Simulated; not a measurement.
What PBE and CCSD(T) cost for Ga2Al

Ga2Al has 3 atoms, and is taken here with a charge of −1 and with spin multiplicity 5, which need not be its ground state. A run at the CCSD(T)/def2-TZVPPD level (156 basis functions) took 17 s, on 4 threads of an Arm Neoverse V1, building on an earlier run. Every run below took under a minute.

Neighbour distances: Ga–Ga 2.77 Å, Ga–Al 2.76 Å. Single points, run with an electronic-structure code. Settings: unrestricted; no search from other starts; started from an earlier run. Hardware for each run: 4 threads of an Arm Neoverse V1.

Method      Basis                        Energy (hartree)  Correlation energy (hartree)  Wall time  Notes
LDA         def2-TZVPD (151 functions)   −4085.06094       –                             1.1 s
PBE-D4      def2-TZVPD (151 functions)   −4091.44778       –                             2.5 s
r²SCAN-D4   def2-TZVPD (151 functions)   −4092.10151       –                             7.5 s
HF          def2-TZVPD (151 functions)   −4088.42010       –                             3.0 s
PBE0-D4     def2-TZVPD (151 functions)   −4091.53699       –                             4.0 s
r²SCAN0-D4  def2-TZVPD (151 functions)   −4092.04342       –                             8.5 s
ωB97M-V     def2-TZVPD (151 functions)   −4091.91453       –                             13 s
MP2         def2-TZVPD (151 functions)   −4088.89268       −0.47258                      3.3 s      23 frozen orbitals
RPA@PBE     def2-TZVPD (151 functions)   −4089.11520       −0.75325                      3.4 s      23 frozen orbitals
CCSD(T)     def2-TZVPPD (156 functions)  −4088.92685       −0.50671                      17 s       23 frozen orbitals

No ratio to PBE-D4/def2-TZVPD is drawn for the higher levels, because of different settings or a start from an earlier run. The highest filled level lies above zero in at least one run, where the extra charge is then held only by the finite basis.

The CCSD(T)/def2-TZVPPD run was launched with:
    dft run in.yaml --threads 4 --pin off --events-out ev --progress --plain --max-ram 3916MiB

Times are wall-clock times, each measured once on a shared host, where other jobs can slow it. The times of the program are those of a development build of December 2026. Results belong to these settings; their convergence is not shown here.
